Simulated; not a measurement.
# What PBE and CCSD(T) cost for Sr2O2

Sr2O2 has 4 atoms, and is taken here with a charge of −1 and with spin multiplicity 4, which need not be its ground state. A run at the CCSD(T)/def2-TZVPPD level (160 basis functions) needed 96 s, on 2 threads of an Arm Neoverse V2, building on an earlier run. Every run below took under five minutes.

Neighbour distances: Sr–Sr 3.70 Å, Sr–O 2.24 Å. Single points, computed with an electronic-structure code. Settings: unrestricted; no search from other starts; core potential; started from an earlier run. Hardware for each run: 2 threads of an Arm Neoverse V2.

| Method | Basis | Energy (hartree) | Correlation energy (hartree) | Wall time | Notes |
| --- | --- | --- | --- | --- | --- |
| PBE-D4 | def2-TZVPD (146 functions) | −211.87818 | – | 3.3 s |  |
| B97M-V | def2-TZVPD (146 functions) | −211.99817 | – | 18 s |  |
| r²SCAN-D4 | def2-TZVPD (146 functions) | −211.97961 | – | 8.0 s |  |
| B3LYP-D4 | def2-TZVPD (146 functions) | −212.04737 | – | 4.9 s |  |
| PBE0-D4 | def2-TZVPD (146 functions) | −211.84010 | – | 4.4 s |  |
| ωB97M-V | def2-TZVPD (146 functions) | −211.82583 | – | 45 s |  |
| MP2 | def2-TZVPD (146 functions) | −211.36880 | −0.79959 | 2.8 s | 2 frozen orbitals |
| RPA@PBE | def2-TZVPD (146 functions) | −211.76999 | −1.28176 | 6.0 s | 2 frozen orbitals |
| CCSD(T) | def2-TZVPPD (160 functions) | −211.52377 | −0.95121 | 96 s | 2 frozen orbitals |

No ratio to PBE-D4/def2-TZVPD is drawn for the higher levels, because of different settings or a start from an earlier run. The highest filled level lies above zero in at least one run, where the extra charge is then held only by the finite basis. The T1 diagnostic reaches 0.051, so coupled cluster is less dependable here than usual.

The CCSD(T)/def2-TZVPPD run was launched with `dft run in.yaml --threads 2 --pin off --events-out ev --progress --plain --max-ram 4352MiB`.

Each time is the wall time of a single run on a host shared with other jobs, which makes it rough. The times of the program are those of a development build of December 2026. The results hold for the settings shown, and need not be converged.
